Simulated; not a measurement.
# What PBE0 and CCSD(T) cost for CH3FSiZn

CH3FSiZn (SMILES F[Si][CH2][ZnH]) has 7 atoms, and is taken here as neutral and with spin multiplicity 1. A run at the CCSD(T)/def2-TZVP level (165 basis functions) needed 25 s, on 2 threads of an AMD EPYC 9B45 (Zen 5).

Neighbour distances include: Zn–C 1.98 Å, Si–F 1.66 Å, Si–C 1.86 Å, Zn–H 1.54 Å. Single points, computed with an electronic-structure code. Hardware for each run: 2 threads of an AMD EPYC 9B45 (Zen 5).

| Method | Basis | Energy (hartree) | Correlation energy (hartree) | HOMO–LUMO gap (eV) | Dipole (D) | Wall time | Notes |
| --- | --- | --- | --- | --- | --- | --- | --- |
| PBE0 | def2-TZVPD (198 functions) | −2208.20550 | – | 4.51 | 2.35 | 2.6 s | also forces |
| CCSD(T) | def2-TZVP (165 functions) | −2207.03551 | −1.17366 | – | – | 25 s | 12 frozen orbitals |

No cost ratio is given, since the runs differ in settings.

The CCSD(T)/def2-TZVP run was launched with `dft run input.yaml --threads 2 --pin off --max-ram 4350MiB --events-out events.jsonl --progress --plain --runs-dir runs`.

Each time is the wall time of a single run on a shared host, where other jobs can slow it. The program was a development build of December 2026, and later builds may differ in speed. Unless noted, its times include a search for a lower state from other starts. Results belong to these settings; their convergence is not shown here.
